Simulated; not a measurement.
# Timings for TaHO2: PBE and r²SCAN

The system is a crystal of composition TaHO2. A run at the r²SCAN level (8 atoms, 12×12×4 k mesh) needed 17 s, on 1 thread of an Intel Xeon Platinum 8259CL (Cascade Lake). Every run below took under a minute.

Cell: 8 atoms, space group P6_3/mmc, edges of 2.952, 2.952 and 9.989 Å, angles of 90°, 90° and 120°, 9.42 Å³ per atom. Single points with forces and stress, run with an electronic-structure code. Settings: no spin polarisation. Hardware for each run: 1 thread of an Intel Xeon Platinum 8259CL (Cascade Lake).

| Method | Basis | k mesh | Gap (eV) | Pressure (GPa) | Largest force (eV/Å) | Wall time |
| --- | --- | --- | --- | --- | --- | --- |
| PBE | PAW, 420 eV | 6×6×2 | 1.34 | 0.0 | 0.002 | 2.0 s |
| r²SCAN | PAW, 500 eV | 12×12×4 | 1.52 | −5.6 | 0.121 | 17 s |

No ratio is drawn from the two times, since the runs differ in settings.

The r²SCAN run was launched with `dft run input.yaml --threads 1 --pin off --max-ram 2560MiB --backend cpu --events-out ev --progress --plain --runs-dir out`.

Each time is the wall time of a single run on a shared host, where other jobs can slow it. The times of the program are those of a development build of December 2026. Gaps are read on the k mesh, which can miss the band edges. The results hold for the settings shown, and need not be converged.
